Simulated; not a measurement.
# The cost of calculations on MgSiPH4F

MgSiPH4F has 8 atoms, and is taken here as neutral and with spin multiplicity 1. A run at the r²SCAN-D4/def2-SVP level (88 basis functions) needed 1.6 s, on 2 threads of an Arm Neoverse V1. Every run below took under ten seconds.

Neighbour distances include: Si–P 2.13 Å, Mg–P 2.65 Å, Mg–Si 2.94 Å, Mg–F 1.81 Å. Single points, run with an electronic-structure code. Each run used 2 threads of an Arm Neoverse V1.

| Method | Basis | Energy (hartree) | Wall time | Notes |
| --- | --- | --- | --- | --- |
| r²SCAN-D4 | def2-SVP (88 functions) | −932.74979 | 1.6 s | no search from other starts |
| HF | STO-3G (36 functions) | −919.98352 | 0.14 s |  |

No ratio is drawn from the two times, since the runs differ in settings.

The r²SCAN-D4/def2-SVP run was launched with `dft run input.yaml --threads 2 --pin off --max-ram 4350MiB --events-out events.jsonl --progress --plain --runs-dir runs`.

Times are wall-clock times, each measured once on a host shared with other jobs, which makes it rough. The times of the program are those of a development build of December 2026. Unless noted, its times include a search for a lower state from other starts. Results belong to these settings; their convergence is not shown here.
